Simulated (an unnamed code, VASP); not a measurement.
# How long does HSE06 take for MgSi64?

The system is a supercell of composition MgSi64. A run at the HSE06 level (65 atoms, 2×2×2 shifted k mesh) needed 4.3 min in the unnamed code, on 8 threads of an Intel Xeon Platinum 8488C (Sapphire Rapids).

Cell: 65 atoms, edges of 10.862 Å, angles of 90°, 19.72 Å³ per atom. Single points with forces and field gradients, run with the unnamed code. Settings: a 2×2×2 shifted k mesh; no spin polarisation. Each run used 8 threads of an Intel Xeon Platinum 8488C (Sapphire Rapids).
- LDA (plane waves to 420 eV with PAW): 4.4 s; gap 0.11 eV, largest force 0.059 eV/Å
- r²SCAN (plane waves to 500 eV with PAW): 9.5 s; gap 0.11 eV, largest force 0.080 eV/Å
- HSE06 (plane waves to 420 eV with PAW): 4.3 min; gap 0.17 eV, largest force 0.080 eV/Å

On like hardware and at like settings, HSE06 took about 59 times as long as LDA. No ratio to LDA is drawn for r²SCAN, since the runs differ in settings. From LDA to HSE06 the gap goes from 0.11 to 0.17 eV.

The cell is the same as above. Single points with forces, stress and field gradients, run with VASP 6.6.1. Settings: plane waves to 520 eV with PAW (Mg, Si); a 2×2×2 shifted k mesh; no spin polarisation. Hardware for each run: one NVIDIA H100 GPU and 1 MPI rank on an Intel Xeon Platinum 8481C (Sapphire Rapids).
- LDA: pressure −0.8 GPa, largest force 0.056 eV/Å
- r²SCAN: pressure 1.2 GPa, largest force 0.088 eV/Å

The HSE06 run was launched with `dft run input.yaml --threads 8 --pin off --max-ram 24576MiB --backend cpu --events-out ev --progress --plain --runs-dir out`.

Each time is the wall time of a single run on a shared host, where other jobs can slow it. The times of the unnamed code are those of a development build of December 2026. Gaps lie between the cell's highest filled and lowest empty level on the k mesh. Results belong to these settings; their convergence is not shown here.
